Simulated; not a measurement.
# Timings for B2P: PBE, CCSD(T) and more

B2P has 3 atoms, and is taken here with a charge of +1 and with spin multiplicity 3, which need not be its ground state. A run at the CCSD(T)/def2-TZVPP level (104 basis functions) took 2.1 s, on 4 threads of an Arm Neoverse V2, building on an earlier run. Every run below took under ten seconds.

Neighbour distances: B–P 1.79 Å, B–B 1.61 Å. Single points, run with an electronic-structure code. Settings: unrestricted; no search from other starts; started from an earlier run. Each one ran with 4 threads of an Arm Neoverse V2.

| Method | Basis | Energy (hartree) | Correlation energy (hartree) | Wall time | Notes |
| --- | --- | --- | --- | --- | --- |
| PBE-D4 | def2-TZVP (99 functions) | −390.31048 | – | 0.75 s |  |
| r²SCAN-D4 | def2-TZVP (99 functions) | −390.48647 | – | 1.6 s |  |
| HF | def2-TZVP (99 functions) | −389.63390 | – | 0.60 s |  |
| B3LYP-D4 | def2-TZVP (99 functions) | −390.55948 | – | 0.90 s |  |
| CAM-B3LYP-D4 | def2-TZVP (99 functions) | −390.49434 | – | 1.8 s |  |
| ωB97M-V | def2-TZVP (99 functions) | −390.49162 | – | 6.0 s |  |
| MP2 | def2-TZVP (99 functions) | −389.87325 | −0.23935 | 0.45 s | 7 frozen orbitals |
| RPA@PBE | def2-TZVP (99 functions) | −390.08408 | −0.48966 | 0.95 s | 7 frozen orbitals |
| CCSD(T) | def2-TZVPP (104 functions) | −389.93492 | −0.30094 | 2.1 s | 7 frozen orbitals |

No ratio to PBE-D4/def2-TZVP is drawn for the higher levels, because of different settings or a start from an earlier run. ⟨S²⟩ of the unrestricted determinant reaches 2.51, against 2.00 for a pure spin state. The T1 diagnostic reaches 0.068, so coupled cluster is less dependable here than usual.

The CCSD(T)/def2-TZVPP run was launched with `dft run in.yaml --threads 4 --pin off --events-out ev --progress --plain --max-ram 3916MiB`.

Each time is the wall time of a single run on a host shared with other jobs, which makes it rough. The times of the program are those of a development build of December 2026. The results hold for the settings shown, and need not be converged.
